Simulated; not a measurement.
# What PBE and r²SCAN cost for CrB3P4

The system is a crystal of composition CrB3P4. A run at the r²SCAN level (8 atoms, 10×10×10 k mesh) needed 88 s, on 1 thread of an Intel Xeon Platinum 8488C (Sapphire Rapids). Every run below took under five minutes.

Starting cell: 8 atoms, space group I4/mmm, edges of 6.110 Å, angles of 132.1°, 132.1° and 70°, 15.38 Å³ per atom. Relaxation of cell and atoms, run with an electronic-structure code. Further output: populations. Settings: plane waves to 420 eV with PAW; a 5×5×5 k mesh; spin-polarised. PBE took 2.2 min on 1 thread of an Intel Xeon Platinum 8488C (Sapphire Rapids). Result: relaxed volume 12.27 Å³/atom, no gap.

Another cell: 8 atoms, space group I4/mmm, edges of 5.492 Å, angles of 130.9°, 130.9° and 72°, 11.58 Å³ per atom. Single point with forces, stress and populations, computed with an electronic-structure code. Settings: plane waves to 500 eV with PAW; a 10×10×10 k mesh; spin-polarised. r²SCAN took 88 s on 1 thread of an Intel Xeon Platinum 8488C (Sapphire Rapids). Result: no gap, pressure 1.5 GPa, largest force 0.216 eV/Å, net moment 3.01 μB.

The r²SCAN run was launched with `dft run input.yaml --threads 1 --pin off --max-ram 2560MiB --backend cpu --events-out ev --progress --plain --runs-dir out`.

Times are wall-clock times, each measured once on a host shared with other jobs, which makes it rough. The program was a development build of December 2026, and later builds may differ in speed. With spin, its times can include a search for a lower state. Some runs may not have reached the lowest state. Results belong to these settings; their convergence is not shown here.
